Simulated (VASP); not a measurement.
# BN (P6_3/mmc) in VASP: notebook

Aim: see how the results for BN move with the level of theory and the settings. Levels: LDA, RPBE. Tasks: elastic constants, equation of state.

Program: VASP 6.6.1. These are calculated values, not measurements. Logs are shortened: lines on timing, memory, paths and dates and some standing lists are left out, and cuts for length are marked.

## 1. The cell of the first run

It takes space group P6_3/mmc (No. 194, hexagonal). Conventional cell: a = 2.498 Å, b = 2.498 Å, c = 6.636 Å, α = 90.00°, β = 90.00°, γ = 120.00°. N (site symmetry -6m2) has 3 B at 1.44 Å within 1.9 Å. Within 1.9 Å of B (site symmetry -6m2) lie 3 N at 1.44 Å.

## 2. Elastic constants, LDA

The input, INCAR:

```
SYSTEM = BN
  ALGO = Normal
  EDIFF = 1E-8
  ENCUT = 600
  GGA = CA
  IBRION = 6
  ISIF = 3
  ISMEAR = 0
  LASPH = .TRUE.
  LCHARG = .FALSE.
  LREAL = .FALSE.
  LWAVE = .FALSE.
  NBANDS = 16
  NELM = 60
  NFREE = 2
  NSW = 1
  POTIM = 0.015
  PREC = Accurate
  SIGMA = 0.01
```

The input, KPOINTS:

```
k-points
0
G
  9 9 3
  0 0 0
```

The input, POSCAR:

```
BN
1.0
    2.4982400000      0.0000000000      0.0000000000
   -1.2491200000      2.1635393048      0.0000000000
    0.0000000000      0.0000000000      6.6357000000
N B
2 2
Direct
    0.6666666667      0.3333333333      0.2500000000
    0.3333333333      0.6666666667      0.7500000000
    0.6666666667      0.3333333333      0.7500000000
    0.3333333333      0.6666666667      0.2500000000
```

Potentials or basis: VASP PAW LDA potentials, release 64 (N, B).

On the command line:

```sh
$ cat potpaw_LDA.64/N/POTCAR potpaw_LDA.64/B/POTCAR > POTCAR
$ mpirun -np 1 vasp_std > vasp.out
```

OUTCAR:

```text
SYSTEM = BN
   EDIFF = 1E-8
   ENCUT = 600
   GGA = CA
   IBRION = 6
   ISIF = 3
   ISMEAR = 0
   LASPH = .TRUE.
   LREAL = .FALSE.
   NELM = 60
   NFREE = 2
   NSW = 1
   POTIM = 0.015
   PREC = Accurate

 ion  position               nearest neighbor table
   1  0.667  0.333  0.250-   4 1.44   4 1.44   4 1.44
   2  0.333  0.667  0.750-   3 1.44   3 1.44   3 1.44
   3  0.667  0.333  0.750-   2 1.44   2 1.44   2 1.44
   4  0.333  0.667  0.250-   1 1.44   1 1.44   1 1.44

  LATTYP: Found a hexagonal cell.
 ALAT       =     2.4982400000
 C/A-ratio  =     2.6561499296

  Lattice vectors:

 A1 = (   2.4982400000,   0.0000000000,   0.0000000000)
 A2 = (  -1.2491200000,   2.1635393048,   0.0000000000)
 A3 = (   0.0000000000,   0.0000000000,   6.6357000000)

Analysis of symmetry for initial positions (statically):
=====================================================================
 Subroutine PRICEL returns:
 Original cell was already a primitive cell.

 Routine SETGRP: Setting up the symmetry group for a
 hexagonal supercell.

 Subroutine GETGRP returns: Found 24 space group operations
 (whereof 12 operations were pure point group operations)
 out of a pool of 24 trial point group operations.

The static configuration has the point symmetry D_3d.
 The point group associated with its full space group is D_6h.

Analysis of symmetry for dynamics (positions and initial velocities):
=====================================================================
 Subroutine PRICEL returns:
 Original cell was already a primitive cell.

 Routine SETGRP: Setting up the symmetry group for a
 hexagonal supercell.

 Subroutine GETGRP returns: Found 24 space group operations
 (whereof 12 operations were pure point group operations)
[... 806 lines left out ...]
      3      -5.8521      2.00000
      4      -5.7679      2.00000
      5      -4.8809      2.00000
      6      -4.8794      2.00000
[... 8 lines left out ...]
     15      19.2889      0.00000
     16      19.7566      0.00000

 [... further k-points ...]

------------------------ aborting loop because EDIFF is reached ----------------------------------------

  FORCE on cell =-STRESS in cart. coord.  units (eV):
  Direction    XX          YY          ZZ          XY          YZ          ZX
  --------------------------------------------------------------------------------------
  -------------------------------------------------------------------------------------
  Total       -0.8048975     -0.8048975     -0.1786455     -0.0000000      0.0000000      0.0000000
  in kB      -35.9555110    -35.9555110     -7.9802580     -0.0000000      0.0000000      0.0000000
  external PRESSURE =     -26.6304266 kB  Pullay stress =       0.0000000 kB
[... 19 lines left out ...]
  FREE ENERGIE OF THE ION-ELECTRON SYSTEM (eV)
  ---------------------------------------------------
  free  energy   TOTEN  =       -38.5802699274 eV

  energy  without entropy=      -38.5802699274  energy(sigma->0) =      -38.58026993

 INTERNAL STRAIN TENSORS FROM STRAINED CELLS
 ============================================

 INTERNAL STRAIN TENSOR FOR ION    1 for displacements in x,y,z  (eV/Angst):
          X           Y           Z          XY          YZ          ZX
  --------------------------------------------------------------------------------
  x     0.00000     0.00000     0.00000    12.86374     0.00000     0.00000
  y    12.90656   -12.95484     0.00000    -0.00057     0.00012     0.00021
  z    -0.00000     0.00000     0.00000     0.00000    -0.00118    -0.00000

 INTERNAL STRAIN TENSORS FROM DISPLACED ATOMS
 ============================================

 INTERNAL STRAIN TENSOR FOR ION    1 for displacements in x,y,z  (eV/Angst):
          X           Y           Z          XY          YZ          ZX
  --------------------------------------------------------------------------------
  x    -0.00000    -0.00000     0.00000    12.88033     0.00000     0.00000
  y    12.88033   -12.88033     0.00000     0.00000     0.00000     0.00000
  z     0.00000     0.00000     0.00000     0.00000     0.00000     0.00000

 INTERNAL STRAIN TENSOR FOR ION    4 for displacements in x,y,z  (eV/Angst):
          X           Y           Z          XY          YZ          ZX
  --------------------------------------------------------------------------------
  x     0.00000     0.00000     0.00000   -12.71582     0.00000     0.00000
  y   -12.71582    12.71582     0.00000     0.00000     0.00000     0.00000
  z     0.00000     0.00000     0.00000     0.00000     0.00000     0.00000

 Eigenvectors and eigenvalues of the dynamical matrix
 ----------------------------------------------------

   1 f  =   40.851409 THz   256.676971 2PiTHz 1362.656318 cm-1   168.947775 meV
             X         Y         Z           dx          dy          dz
      1.249120  0.721180  1.658925     0.000002    0.466743    0.000000
     -0.000000  1.442360  4.976775     0.000002    0.466743    0.000000
      1.249120  0.721180  4.976775    -0.000002   -0.531179   -0.000000
     -0.000000  1.442360  1.658925    -0.000002   -0.531179   -0.000000
[... 71 lines left out ...]
  12 f/i=    0.001962 THz     0.012331 2PiTHz    0.065461 cm-1     0.008116 meV
             X         Y         Z           dx          dy          dz
      1.249120  0.721180  1.658925    -0.000000   -0.000000   -0.531130
     -0.000000  1.442360  4.976775    -0.000000   -0.000000   -0.531130
      1.249120  0.721180  4.976775    -0.000000   -0.000000   -0.466799
     -0.000000  1.442360  1.658925    -0.000000   -0.000000   -0.466799

--------------------------------------------------------------------------------------------------------

 ELASTIC MODULI CONTR FROM IONIC RELAXATION (kBar)
 Direction    XX          YY          ZZ          XY          YZ          ZX
 --------------------------------------------------------------------------------
 XX        -361.9372    361.9372     -0.0000      0.0000      0.0000      0.0000
 YY         361.9372   -361.9372      0.0000     -0.0000      0.0000      0.0000
 ZZ          -0.0000      0.0000     -0.0000      0.0000      0.0000      0.0000
 XY           0.0000     -0.0000      0.0000   -361.9372      0.0000      0.0000
 YZ           0.0000      0.0000      0.0000      0.0000      0.0000      0.0000
 ZX           0.0000      0.0000      0.0000      0.0000      0.0000      0.0000
 --------------------------------------------------------------------------------

 TOTAL ELASTIC MODULI (kBar)
 Direction    XX          YY          ZZ          XY          YZ          ZX
 --------------------------------------------------------------------------------
 XX        8819.5780   2044.2082     13.2697      0.0000      0.0000      0.0000
 YY        2044.2082   8819.5780     13.2697     -0.0000     -0.0000      0.0000
 ZZ          13.2697     13.2697    201.6198     -0.0000     -0.0000      0.0000
 XY           0.0000     -0.0000     -0.0000   3387.6849      0.0000      0.0000
 YZ           0.0000      0.0000     -0.0000     -0.0000     56.8407      0.0000
 ZX           0.0000      0.0000      0.0000      0.0000      0.0000     56.8408
 --------------------------------------------------------------------------------
```

It took 7.6 min on 1 thread of Intel Xeon Platinum 8488C (Sapphire Rapids), shared host; peak memory 0.22 GiB.

Results:

| Item | Value |
| --- | --- |
| Voigt bulk modulus | 242 GPa |
| Highest phonon frequency at Γ, LO-TO splitting left out | 1363 cm⁻¹ |

Phonon frequencies in cm⁻¹ (negative: imaginary):
```csv
q point,frequencies
"(0.000, 0.000, 0.000)",0 0 0 45 45 96 760 813 1363 1363 1363 1363
```

Elastic tensor in Voigt notation (GPa, in the Cartesian axes of the cell as first typed):
```
878 201  -1   0   0   0
201 878  -1   0   0   0
 -1  -1  19   0   0   0
  0   0   0   6   0   0
  0   0   0   0   6   0
  0   0   0   0   0 339
```

Clamped-ion elastic tensor (GPa):
```
915 165  -1   0   0   0
165 915  -1   0   0   0
 -1  -1  19   0   0   0
  0   0   0   6   0   0
  0   0   0   0   6   0
  0   0   0   0   0 375
```

On the elastic constants: the pressures along x, y and z are −3.6, −3.6 and −0.78 GPa, from OUTCAR's first "in kB" line. That line isn't among those quoted here. VASP's IBRION = 6 tables leave the pressure out of the nine constants of the upper-left block (C11, C12, …, C33). This is a convention, and it matters only for a stressed cell: the moduli and the test of stability need the slopes of stress against strain, which include it. So each of those nine had the mean of the pressures along its two axes added, and the others, such as C44, are unchanged. For a stress that isn't hydrostatic this is approximate, and the constants may still be off by about 2.8 GPa. That makes C11 878 GPa in place of 882, and the Voigt bulk modulus 242 GPa in place of 244. The table in the OUTCAR excerpt is as VASP printed it.

Caveat: the cell is under stress, which shifts elastic constants.

## 3. Equation of state, RPBE

The input, POSCAR.step1:

```
BN
1.0
    2.4297603092      0.0000000000      0.0000000000
   -1.2148801546      2.1042341529      0.0000000000
    0.0000000000      0.0000000000      6.4538076741
N B
2 2
Direct
    0.6666666667      0.3333333333      0.2500000000
    0.3333333333      0.6666666667      0.7500000000
    0.6666666667      0.3333333333      0.7500000000
    0.3333333333      0.6666666667      0.2500000000
```

The input, POSCAR.step2:

```
BN
1.0
    2.4644758610      0.0000000000      0.0000000000
   -1.2322379305      2.1342987027      0.0000000000
    0.0000000000      0.0000000000      6.5460173847
N B
2 2
Direct
    0.6666666667      0.3333333333      0.2500000000
    0.3333333333      0.6666666667      0.7500000000
    0.6666666667      0.3333333333      0.7500000000
    0.3333333333      0.6666666667      0.2500000000
```

The input, POSCAR.step3:

```
BN
1.0
    2.4982400000      0.0000000000      0.0000000000
   -1.2491200000      2.1635393048      0.0000000000
    0.0000000000      0.0000000000      6.6357000000
N B
2 2
Direct
    0.6666666667      0.3333333333      0.2500000000
    0.3333333333      0.6666666667      0.7500000000
    0.6666666667      0.3333333333      0.7500000000
    0.3333333333      0.6666666667      0.2500000000
```

The input, POSCAR.step4:

```
BN
1.0
    2.5311153490      0.0000000000      0.0000000000
   -1.2655576745      2.1920101922      0.0000000000
    0.0000000000      0.0000000000      6.7230218559
N B
2 2
Direct
    0.6666666667      0.3333333333      0.2500000000
    0.3333333333      0.6666666667      0.7500000000
    0.6666666667      0.3333333333      0.7500000000
    0.3333333333      0.6666666667      0.2500000000
```

The input, POSCAR.step5:

```
BN
1.0
    2.5631581854      0.0000000000      0.0000000000
   -1.2815790927      2.2197601025      0.0000000000
    0.0000000000      0.0000000000      6.8081324336
N B
2 2
Direct
    0.6666666667      0.3333333333      0.2500000000
    0.3333333333      0.6666666667      0.7500000000
    0.6666666667      0.3333333333      0.7500000000
    0.3333333333      0.6666666667      0.2500000000
```

The input, INCAR:

```
SYSTEM = BN
GGA = RP
ISMEAR = 0
SIGMA = 0.03
LWAVE = .FALSE.
LCHARG = .FALSE.
ISIF = 2
NSW = 0
PREC = Accurate
LASPH = .TRUE.
LREAL = .FALSE.
ALGO = Normal
EDIFF = 1E-6
NELM = 120
GGA_COMPAT = .FALSE.
ENCUT = 520
EFERMI = MIDGAP
```

The input, KPOINTS:

```
Automatic mesh
0
Gamma
  10 10 4
  0 0 0
```

Potentials or basis: VASP PAW PBE potentials, release 64 (N, B).

On the command line:

```sh
$ cat potpaw_PBE.64/N/POTCAR potpaw_PBE.64/B/POTCAR > POTCAR
$ cp POSCAR.step1 POSCAR
$ mpirun -np 1 vasp_std > vasp.out
$ cp POSCAR.step2 POSCAR
$ mpirun -np 1 vasp_std > vasp.out
$ cp POSCAR.step3 POSCAR
$ mpirun -np 1 vasp_std > vasp.out
$ cp POSCAR.step4 POSCAR
$ mpirun -np 1 vasp_std > vasp.out
$ cp POSCAR.step5 POSCAR
$ mpirun -np 1 vasp_std > vasp.out
```

Run time: 95 s. Hardware: 1 thread of Intel Xeon Platinum 8259CL at 2.50GHz (Skylake/Cascade Lake), shared host; peak memory 0.16 GiB.

The run converged. Its results:

| Quantity | Value |
| --- | --- |
| Equilibrium volume | 9.31 Å³/atom |
| Bulk modulus at fixed shape and positions | 227 GPa |
| Pressure derivative of the bulk modulus | 3.6 (rough: it moves with the points fitted) |

Energy against volume, from the lowest point:
| volume (Å³/atom) | energy (meV/atom) |
| --- | --- |
| 8.249 | 103.70 |
| 8.608 | 42.72 |
| 8.967 | 9.68 |
| 9.325 | 0.00 |
| 9.684 | 9.86 |

Caveat: the cell was scaled at fixed shape and fractional positions, which overstates the stiffness of a crystal with free parameters, most of all of layers and chains; the PAW data sets were made with another functional, which shifts forces and pressure a little; this functional lacks dispersion, which binds the layers, so the pressure and a relaxed spacing across them are unreliable.

## 4. Equation of state, RPBE

The input, POSCAR.step1:

```
BN
1.0
    2.4209247391      0.0000000000      0.0000000000
   -1.2104623696      2.0965823248      0.0000000000
    0.0000000000      0.0000000000      6.4303390753
N B
2 2
Direct
    0.6666666667      0.3333333333      0.2500000000
    0.3333333333      0.6666666667      0.7500000000
    0.6666666667      0.3333333333      0.7500000000
    0.3333333333      0.6666666667      0.2500000000
```

The input, POSCAR.step2:

```
BN
1.0
    2.4472412002      0.0000000000      0.0000000000
   -1.2236206001      2.1193730486      0.0000000000
    0.0000000000      0.0000000000      6.5002395416
N B
2 2
Direct
    0.6666666667      0.3333333333      0.2500000000
    0.3333333333      0.6666666667      0.7500000000
    0.6666666667      0.3333333333      0.7500000000
    0.3333333333      0.6666666667      0.2500000000
```

The input, POSCAR.step3:

```
BN
1.0
    2.4730035271      0.0000000000      0.0000000000
   -1.2365017636      2.1416838782      0.0000000000
    0.0000000000      0.0000000000      6.5686681443
N B
2 2
Direct
    0.6666666667      0.3333333333      0.2500000000
    0.3333333333      0.6666666667      0.7500000000
    0.6666666667      0.3333333333      0.7500000000
    0.3333333333      0.6666666667      0.2500000000
```

The input, POSCAR.step4:

```
BN
1.0
    2.4982400000      0.0000000000      0.0000000000
   -1.2491200000      2.1635393048      0.0000000000
    0.0000000000      0.0000000000      6.6357000000
N B
2 2
Direct
    0.6666666667      0.3333333333      0.2500000000
    0.3333333333      0.6666666667      0.7500000000
    0.6666666667      0.3333333333      0.7500000000
    0.3333333333      0.6666666667      0.2500000000
```

The input, POSCAR.step5:

```
BN
1.0
    2.5229766582      0.0000000000      0.0000000000
   -1.2614883291      2.1849618792      0.0000000000
    0.0000000000      0.0000000000      6.7014042731
N B
2 2
Direct
    0.6666666667      0.3333333333      0.2500000000
    0.3333333333      0.6666666667      0.7500000000
    0.6666666667      0.3333333333      0.7500000000
    0.3333333333      0.6666666667      0.2500000000
```

The input, POSCAR.step6:

```
BN
1.0
    2.5472375375      0.0000000000      0.0000000000
   -1.2736187687      2.2059724170      0.0000000000
    0.0000000000      0.0000000000      6.7658448057
N B
2 2
Direct
    0.6666666667      0.3333333333      0.2500000000
    0.3333333333      0.6666666667      0.7500000000
    0.6666666667      0.3333333333      0.7500000000
    0.3333333333      0.6666666667      0.2500000000
```

The input, POSCAR.step7:

```
BN
1.0
    2.5710448757      0.0000000000      0.0000000000
   -1.2855224378      2.2265901767      0.0000000000
    0.0000000000      0.0000000000      6.8290806654
N B
2 2
Direct
    0.6666666667      0.3333333333      0.2500000000
    0.3333333333      0.6666666667      0.7500000000
    0.6666666667      0.3333333333      0.7500000000
    0.3333333333      0.6666666667      0.2500000000
```

Changes to INCAR since step 3:

```diff
@@ -12,6 +12,6 @@
 ALGO = Normal
-EDIFF = 1E-6
+EDIFF = 1E-7
 NELM = 120
 GGA_COMPAT = .FALSE.
-ENCUT = 520
+ENCUT = 840
 EFERMI = MIDGAP
```

The input, KPOINTS:

```
Automatic mesh
0
Gamma
  16 16 5
  0 0 0
```

On the command line:

```sh
$ cat potpaw_PBE.64/N/POTCAR potpaw_PBE.64/B/POTCAR > POTCAR
$ cp POSCAR.step1 POSCAR
$ mpirun -np 1 vasp_std > vasp.out
$ cp POSCAR.step2 POSCAR
$ mpirun -np 1 vasp_std > vasp.out
$ cp POSCAR.step3 POSCAR
$ mpirun -np 1 vasp_std > vasp.out
$ cp POSCAR.step4 POSCAR
$ mpirun -np 1 vasp_std > vasp.out
$ cp POSCAR.step5 POSCAR
$ mpirun -np 1 vasp_std > vasp.out
$ cp POSCAR.step6 POSCAR
$ mpirun -np 1 vasp_std > vasp.out
$ cp POSCAR.step7 POSCAR
$ mpirun -np 1 vasp_std > vasp.out
```

Wall time 6.4 min (1 thread of Intel Xeon Platinum 8259CL at 2.50GHz (Skylake/Cascade Lake), shared host); peak memory 0.23 GiB.

Results (log left out):

* Equilibrium volume: 9.31 Å³/atom
* Bulk modulus at fixed shape and positions: 228 GPa
* Pressure derivative of the bulk modulus: 3.6

Energy against volume, from the lowest point:
| volume (Å³/atom) | energy (meV/atom) |
| --- | --- |
| 8.160 | 123.65 |
| 8.429 | 69.02 |
| 8.698 | 31.61 |
| 8.967 | 9.24 |
| 9.236 | 0.00 |
| 9.505 | 2.26 |
| 9.774 | 14.60 |

Caveat: the cell was scaled at fixed shape and fractional positions, which overstates the stiffness of a crystal with free parameters, most of all of layers and chains; the PAW data sets were made with another functional, which shifts forces and pressure a little; this functional lacks dispersion, which binds the layers, so the pressure and a relaxed spacing across them are unreliable.

## 5. Summary

```csv
task,level,potentials or basis,k mesh,cutoff (eV),smearing,dipole correction,ions in elastic constants,tolerance level,purpose,V0 of scaled cells (Å³/atom),B0 (GPa)
elastic constants,LDA,"VASP PAW LDA potentials, release 64 (N, B)",9 × 9 × 3,600,gaussian 0.01 eV,no,relaxed,-,-,-,-
equation of state,RPBE,"VASP PAW PBE potentials, release 64 (N, B)",10 × 10 × 4,520,gaussian 0.03 eV,-,-,standard,equation of state,9.31,227
equation of state,RPBE,"VASP PAW PBE potentials, release 64 (N, B)",16 × 16 × 5,840,gaussian 0.03 eV,-,-,standard,equation of state,9.31,228
```

Alike in all rows: no spin polarisation; cell as given.

Caveats: the cell was scaled at fixed shape and fractional positions, which overstates the stiffness of a crystal with free parameters, most of all of layers and chains (at least some runs); the PAW data sets were made with another functional, which shifts forces and pressure a little (at least some runs); this functional lacks dispersion, which binds the layers, so the pressure and a relaxed spacing across them are unreliable (at least some runs); the cell is under stress, which shifts elastic constants (at least some runs).

Total energies depend on the potentials used, so only differences within one code and one set of settings carry meaning.
